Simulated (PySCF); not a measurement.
# How long does PBE0 take for C6H13NOSi?

C6H13NOSi (SMILES CN=CC1COCC[SiH2]1) has 22 atoms, and is taken here as neutral and with spin multiplicity 1. An NMR calculation at the PBE0/pcSseg-1 level (225 basis functions) needed 37 s in PySCF, on 1 thread of an Arm Neoverse V2. Every run below took under a minute.

Neighbour distances include: Si–C 1.89 to 1.90 Å, C–O 1.40 Å, C–N 1.27 to 1.43 Å, C–C 1.49 to 1.54 Å. NMR calculations, run with PySCF 2.14.0 (with in-house routines). Settings: pcSseg-1 (225 functions); density fitting. Hardware for each run: 1 thread of an Arm Neoverse V2.

| Method | Mean C shielding (ppm) | Mean H shielding (ppm) | HOMO–LUMO gap (eV) | Wall time | Notes |
| --- | --- | --- | --- | --- | --- |
| PBE0 | 117.0 | 27.79 | 7.12 | 37 s | continuum solvent, acetonitrile; also field gradients |
| WP04 | 104.1 | 28.38 | 5.96 | 34 s |  |

No cost ratio is given, since the runs differ in settings.

Each time is the wall time of a single run on a shared host, where other jobs can slow it. Results belong to these settings; their convergence is not shown here.
